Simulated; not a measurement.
Timings for ZrCl4: PBE, HSE06 and more

The system is a crystal of composition ZrCl4. A run at the HSE06 level (5 atoms, 4×4×4 k mesh) finished in 13 min, on 1 thread of an Arm Neoverse V1.

Cell: 5 atoms, space group I-43m, edges of 6.809 Å, angles of 109.5°, 48.60 Å³ per atom. Single points, computed with an electronic-structure code. Settings: plane waves to 420 eV with PAW; a 4×4×4 k mesh; no spin polarisation. Each run used 1 thread of an Arm Neoverse V1.

Method  Gap (eV)  Pressure (GPa)  Largest force (eV/Å)  Wall time  Notes
PBE     4.51      –               –                     20 s       started from an earlier run; also analysis of states
PBEsol  4.48      −0.7            0.279                 80 s       also forces, stress, bands on a path, DOS, Bader charges, populations and fields on a grid
HSE06   5.88      −0.5            0.230                 13 min     also forces, stress, bands on a path, DOS and populations

No ratio to PBE is drawn for HSE06, since the runs differ in settings. The gap is 1.37 eV wider with HSE06 than with PBE.

The HSE06 run was launched with:
    dft run input.yaml --threads 1 --pin off --max-ram 2560MiB --backend cpu --events-out ev --progress --plain --runs-dir out

Times are wall-clock times, each measured once on a host shared with other jobs, which makes it rough. The program was a development build of December 2026, and later builds may differ in speed. Gaps are read on the k mesh, which can miss the band edges. Results belong to these settings; their convergence is not shown here.
